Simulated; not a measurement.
Timings for SiO2: r²SCAN and HSE06

The system is a periodic cell of composition SiO2. A run at the HSE06 level (72 atoms, 1×1×1 k mesh) finished in 24 s, on one NVIDIA H100 GPU and 2 threads of an AMD EPYC 7R13 (Zen 3). Every run below took under a minute.

Cell: 72 atoms, space group P3_121, edges of 9.902, 9.902 and 10.886 Å, angles of 90°, 90° and 120°, 12.84 Å³ per atom. Single points with forces, populations, fields on a grid and analysis of states, computed with an electronic-structure code. Settings: a 1×1×1 k mesh; no spin polarisation. Hardware for each run: one NVIDIA H100 GPU and 2 threads of an AMD EPYC 7R13 (Zen 3).

Method  Basis        Gap (eV)  Largest force (eV/Å)  Wall time
r²SCAN  PAW, 500 eV  6.52      0.169                 12 s
HSE06   PAW, 420 eV  7.72      0.242                 24 s

No cost ratio is given, since the runs differ in settings.

The HSE06 run was launched with:
    dft run in.yaml --threads 2 --pin off --max-ram 20900MiB --runs-dir r --events-out ev --progress --plain --backend cuda --devices 0, --max-vram 18GiB

Times are wall-clock times, each measured once on a host shared with other jobs, which makes it rough. Other jobs may have used the GPU too. The times of the program are those of a development build of December 2026. Gaps are read on the k mesh, which can miss the band edges. The 1×1×1 mesh is coarse, and a denser one would cost more. Results belong to these settings; their convergence is not shown here.
